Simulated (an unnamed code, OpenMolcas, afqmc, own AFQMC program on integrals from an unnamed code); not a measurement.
# AFQMC/CISD for CuHO

CuHO has 3 atoms, and is taken here as neutral and with spin multiplicity 3, which need not be its ground state. A run at the AFQMC/CISD/def2-TZVP level (82 basis functions) finished in afqmc, on one NVIDIA H100 GPU and 2 threads of an AMD EPYC 7R13 (Zen 3), building on an earlier run.

Neighbour distances: Cu–O 1.79 Å, O–H 0.96 Å. Single points, run with the unnamed code.

| Method | Basis | Energy (hartree) | Correlation energy (hartree) | Wall time | Hardware | Notes |
| --- | --- | --- | --- | --- | --- | --- |
| BLYP | def2-QZVPP (187 functions) | −1716.44939 | – | 18 s | 1 × NVIDIA H100 + 2 threads, AMD EPYC 7R13 (Zen 3) | unrestricted |
| PBE | def2-QZVPP (187 functions) | −1716.03498 | – | 22 s | 1 × NVIDIA H100 + 2 threads, AMD EPYC 7R13 (Zen 3) | unrestricted |
| B97M-V | def2-QZVPP (187 functions) | −1715.98558 | – | 30 s | 1 × NVIDIA H100 + 2 threads, AMD EPYC 7R13 (Zen 3) | unrestricted |
| r²SCAN | def2-QZVPP (187 functions) | −1716.30652 | – | 27 s | 1 × NVIDIA H100 + 2 threads, AMD EPYC 7R13 (Zen 3) | unrestricted |
| HF | def2-QZVPP (187 functions) | −1714.45178 | – | 35 s | 1 thread, AMD EPYC 7R13 (Zen 3) | unrestricted |
| B3LYP | def2-QZVPP (187 functions) | −1716.40371 | – | 7.5 s | 1 × NVIDIA H100 + 2 threads, AMD EPYC 7R13 (Zen 3) | unrestricted |
| PBE0 | def2-QZVPP (187 functions) | −1716.02608 | – | 6.5 s | 1 × NVIDIA H100 + 2 threads, AMD EPYC 7R13 (Zen 3) | unrestricted |
| ωB97M-V | def2-QZVPP (187 functions) | −1716.23001 | – | 7.5 s | 1 × NVIDIA H100 + 2 threads, AMD EPYC 7R13 (Zen 3) | unrestricted |
| B2PLYP | def2-QZVPP (187 functions) | −1716.02512 | – | 6.5 s | 1 × NVIDIA H100 + 2 threads, AMD EPYC 7R13 (Zen 3) | 10 frozen orbitals; unrestricted |
| MP2 | 6-31G* (53 functions) | −1714.55200 | −0.47001 | 0.54 s | 1 thread, Arm Neoverse V1 | no frozen orbitals; restricted open-shell; no search from other starts |
| RPA@PBE | def2-SVP (50 functions) | −1714.64905 | −0.68908 | 16 s | 1 thread, Arm Neoverse V1 | 10 frozen orbitals; unrestricted |
| SC-NEVPT2(8,6) | def2-SVP (50 functions) | −1714.45547 | – | 11 s | 1 thread, Arm Neoverse V1 | frozen core; restricted open-shell; also forces |
| CCSD(T) | def2-QZVPP (187 functions) | −1715.13757 | −0.68578 | 27 s | 1 × NVIDIA H100 + 2 threads, AMD EPYC 7R13 (Zen 3) | 10 frozen orbitals; unrestricted |
| CCSDT(Q) | def2-SVP (50 functions) | −1714.48144 | −0.41925 | 2.4 min | 1 thread, Arm Neoverse V1 | 10 frozen orbitals; unrestricted |

No ratio to PBE/def2-QZVPP is drawn for the higher levels, because of different hardware or settings or searches for a lower state. The T1 diagnostic reaches 0.051, so coupled cluster is less dependable here than usual.

Another geometry was used too. Neighbour distances: Cu–O 1.79 Å, O–H 0.97 Å. Single point, computed with afqmc (an in-house AFQMC program). Settings: def2-TZVP (82 functions); unrestricted; 18 correlated electrons; integrals made beforehand. AFQMC/CISD (phaseless, with the CISD trial state; statistical error 0.21 millihartree) result: energy −1714.96476 hartree.

Another geometry was used too. Neighbour distances: Cu–O 1.78 Å, O–H 0.96 Å. Single points, run with OpenMolcas 26.06. Settings: cc-pVTZ (112 functions); unrestricted. Each run used 1 thread of an Arm Neoverse V2.

| Method | Energy (hartree) | Dipole (D) |
| --- | --- | --- |
| PBE | −1716.02546 | 1.47 |
| r²SCAN | −1716.29578 | 1.25 |
| HF | −1714.35234 | 3.49 |
| B3LYP | −1716.39362 | 1.32 |

The AFQMC/CISD/def2-TZVP run was launched with `afqmc ham --method phaseless --trial cisd --walkers 4000 --populations 20 --least-time 60 --time-step 0.005 --steps-per-block 50 --equilibration-blocks 40 --max-blocks 4000 --target-error 0.00026 --factor-cut 1e-05 --start spin_pure --seed 1545 --release-times 0.24,0.51,0.99,1.5 --release-step 0.03 --release-every 4 --taylor-order 6`.

Each time is the wall time of a single run on a shared host, where other jobs can slow it. Other jobs may have used the GPU too. The unnamed code was a development build of December 2026, and later builds may differ in speed. Unless noted, its times include a search for a lower state from other starts. The results hold for the settings shown, and need not be converged.
